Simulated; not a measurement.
# What HF and r²SCAN cost for CH6GeSn

CH6GeSn has 9 atoms, and is taken here as neutral and with spin multiplicity 1. A run at the r²SCAN-D4/def2-SVP level (102 basis functions) took 3.9 s, on 2 threads of an Intel Xeon at 2.5 GHz (Skylake/Cascade Lake).

Neighbour distances: Sn–C 2.28 Å, Sn–H 1.79 Å, Ge–H 1.60 to 1.72 Å, C–H 1.09 to 1.10 Å. No bond of normal length joins CH4Sn and GeH2, which come within 2.25 Å. Single points, run with an electronic-structure code. Hardware for each run: 2 threads of an Intel Xeon at 2.5 GHz (Skylake/Cascade Lake).
- r²SCAN-D4 (def2-SVP, 102 functions; no search from other starts; core potential): 3.9 s; energy −2332.68732 hartree
- HF (STO-3G, 56 functions): 1.9 s; energy −8055.79384 hartree

No cost ratio is given, since the runs differ in settings.

The r²SCAN-D4/def2-SVP run was launched with `dft run input.yaml --threads 2 --pin off --max-ram 4350MiB --events-out events.jsonl --progress --plain --runs-dir runs`.

Each time is the wall time of a single run on a host shared with other jobs, which makes it rough. The program was a development build of December 2026, and later builds may differ in speed. Unless noted, its times include a search for a lower state from other starts. The results hold for the settings shown, and need not be converged.
